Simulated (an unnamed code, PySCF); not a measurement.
C5H9O2P: results and run times by method

C5H9O2P (SMILES C=CP(=O)(O)C1CC1) has 17 atoms, and is taken here as neutral and with spin multiplicity 1.

Neighbour distances include: P–O 1.47 to 1.62 Å, C–P 1.82 Å, C–C 1.32 to 1.50 Å, O–H 0.96 Å. Single points, run with the unnamed code. Each run used 2 threads of an Intel Xeon at 2.7 GHz.

Method     Basis                     Energy (hartree)  Wall time  Notes
r²SCAN-D4  def2-SVP (161 functions)  −687.16174        4.8 s      no search from other starts
HF         STO-3G (53 functions)     −676.67642        0.69 s

No ratio is drawn from the two times, since the runs differ in settings.

Neighbour distances include: P–O 1.47 to 1.62 Å, C–P 1.82 Å, C–C 1.32 to 1.50 Å, O–H 0.96 Å. NMR calculation with field gradients, run with PySCF 2.14.0 (with in-house routines). Settings: pcSseg-1 (188 functions); density fitting; PBE0. Result: mean C shielding 127.1 ppm, mean H shielding 28.89 ppm, HOMO–LUMO gap 7.21 eV.

The r²SCAN-D4/def2-SVP run was launched with:
    dft run input.yaml --threads 2 --pin off --max-ram 5220MiB --events-out events.jsonl --progress --plain --runs-dir runs

Each time is the wall time of a single run on a host shared with other jobs, which makes it rough. The unnamed code was a development build of December 2026, and later builds may differ in speed. Unless noted, its times include a search for a lower state from other starts. Results belong to these settings; their convergence is not shown here.
